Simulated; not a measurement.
# What PBE and r²SCAN cost for Ti12C8O6F2

The system is a sheet of composition Ti12C8O6F2. A run at the r²SCAN level (28 atoms, 7×7×1 k mesh) finished in 27 s, on 8 threads of an Intel Xeon Gold 6455B (Sapphire Rapids).

Cell: 28 atoms, edges of 6.089, 6.089 and 38.000 Å, angles of 90°, 90° and 120°. Single points, computed with an electronic-structure code. Settings: a 7×7×1 k mesh; no spin polarisation. Each one ran with 8 threads of an Intel Xeon Gold 6455B (Sapphire Rapids).
- PBE (plane waves to 420 eV with PAW): 13 s; no gap
- r²SCAN (plane waves to 500 eV with PAW): 27 s; no gap

No ratio is drawn from the two times, since the runs differ in settings.

The r²SCAN run was launched with `dft run input.yaml --threads 8 --pin off --max-ram 24576MiB --backend cpu --events-out ev --progress --plain --runs-dir out`.

Each time is the wall time of a single run on a host shared with other jobs, which makes it rough. The program was a development build of December 2026, and later builds may differ in speed. Results belong to these settings; their convergence is not shown here.
